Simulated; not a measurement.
# What HF and r²SCAN cost for C3H3LiMg

C3H3LiMg has 8 atoms, and is taken here as neutral and with spin multiplicity 1. A run at the r²SCAN-D4/def2-SVP level (84 basis functions) needed 1.5 s, on 2 threads of an Arm Neoverse V1.

Neighbour distances include: Mg–C 2.36 to 2.58 Å, Li–Mg 2.49 Å, C–C 1.25 to 1.36 Å, Li–C 2.12 Å. Single points, run with an electronic-structure code. Each run used 2 threads of an Arm Neoverse V1.
- r²SCAN-D4 (def2-SVP, 84 functions; no search from other starts): 1.5 s; energy −323.37738 hartree
- HF (STO-3G, 32 functions): 0.12 s; energy −318.33261 hartree

No ratio is drawn from the two times, since the runs differ in settings.

The r²SCAN-D4/def2-SVP run was launched with `dft run input.yaml --threads 2 --pin off --max-ram 4350MiB --events-out events.jsonl --progress --plain --runs-dir runs`.

Each time is the wall time of a single run on a shared host, where other jobs can slow it. The program was a development build of December 2026, and later builds may differ in speed. Unless noted, its times include a search for a lower state from other starts. The results hold for the settings shown, and need not be converged.
